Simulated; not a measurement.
# C6H16O2Si at 3 levels of theory: results, times and hardware

C6H16O2Si has 25 atoms, and is taken here with a charge of −1 and with spin multiplicity 2. A run at the PBE0-D4/def2-TZVP level (381 basis functions) finished in 35 s, on 4 threads of an Arm Neoverse V2. Every run below took under a minute.

Neighbour distances include: Si–O 1.68 to 1.69 Å, Si–C 1.87 to 1.88 Å, C–O 1.42 Å, C–C 1.52 Å. Single points, run with an electronic-structure code. Settings: def2-TZVP (381 functions); unrestricted; no search from other starts. Each run used 4 threads of an Arm Neoverse V2.

| Method | Energy (hartree) | Wall time | Notes |
| --- | --- | --- | --- |
| PBE-D4 | −677.78816 | 14 s | started from an earlier run |
| PBE0-D4 | −677.84774 | 35 s |  |
| r²SCANh-D4 | −678.14657 | 49 s | started from an earlier run |

No ratio to PBE-D4 is drawn for PBE0-D4 or r²SCANh-D4, because of different settings or a start from an earlier run. The highest filled level lies above zero in at least one run, where the extra charge is then held only by the finite basis.

The PBE0-D4 run was launched with `dft run in.yaml --threads 4 --pin off --events-out ev --progress --plain --max-ram 6963MiB`.

Times are wall-clock times, each measured once on a shared host, where other jobs can slow it. The times of the program are those of a development build of December 2026. The results hold for the settings shown, and need not be converged.
